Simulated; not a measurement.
CHGeO2: results and run times by method

CHGeO2 (SMILES [O]=[Ge]=[CH][O-]) has 5 atoms, and is taken here with a charge of −1 and with spin multiplicity 1. A run at the r²SCAN-D4/def2-SVPD level (112 basis functions) needed 0.60 s, on 2 threads of an AMD EPYC 9B45 (Zen 5). Every run below took under ten seconds.

Neighbour distances: Ge–O 1.63 Å, Ge–C 2.17 Å, C–O 1.23 Å, C–H 1.16 Å. Single points, run with an electronic-structure code. Each run used 2 threads of an AMD EPYC 9B45 (Zen 5).

Method     Basis                      Energy (hartree)  Wall time  Notes
r²SCAN-D4  def2-SVPD (112 functions)  −2265.67394       0.60 s     no search from other starts
HF         STO-3G (34 functions)      −2237.18331       0.08 s

No cost ratio is given, since the runs differ in settings.

The r²SCAN-D4/def2-SVPD run was launched with:
    dft run input.yaml --threads 2 --pin off --max-ram 4350MiB --events-out events.jsonl --progress --plain --runs-dir runs

Times are wall-clock times, each measured once on a host shared with other jobs, which makes it rough. The program was a development build of December 2026, and later builds may differ in speed. Unless noted, its times include a search for a lower state from other starts. The results hold for the settings shown, and need not be converged.
